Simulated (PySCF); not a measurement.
How long does TPSS take for RaF2?

RaF2 has 3 atoms, and is taken here as neutral and with spin multiplicity 1. A run at the TPSS level (68 basis functions) needed 1.6 s in PySCF, on 2 threads of an Arm Neoverse V2, building on an earlier run. Every run below took under ten seconds.

Neighbour distances: Ra–F 2.30 Å. Single points with forces, computed with PySCF 2.14.0. Settings: Ra CRENBL with ECP78, F def2-SVP (68 functions); density fitting; started from an earlier run. Each one ran with 2 threads of an Arm Neoverse V2.

Method  Energy (hartree)  HOMO–LUMO gap (eV)  Dipole (D)  Wall time
BP86    −223.78401        3.81                7.19        1.2 s
TPSS    −223.75129        3.80                7.35        1.6 s

No ratio is drawn from the two times, because of a start from an earlier run.

The TPSS run was launched with:
    OMP_NUM_THREADS=2 python run.py

Each time is the wall time of a single run on a host shared with other jobs, which makes it rough. The results hold for the settings shown, and need not be converged.
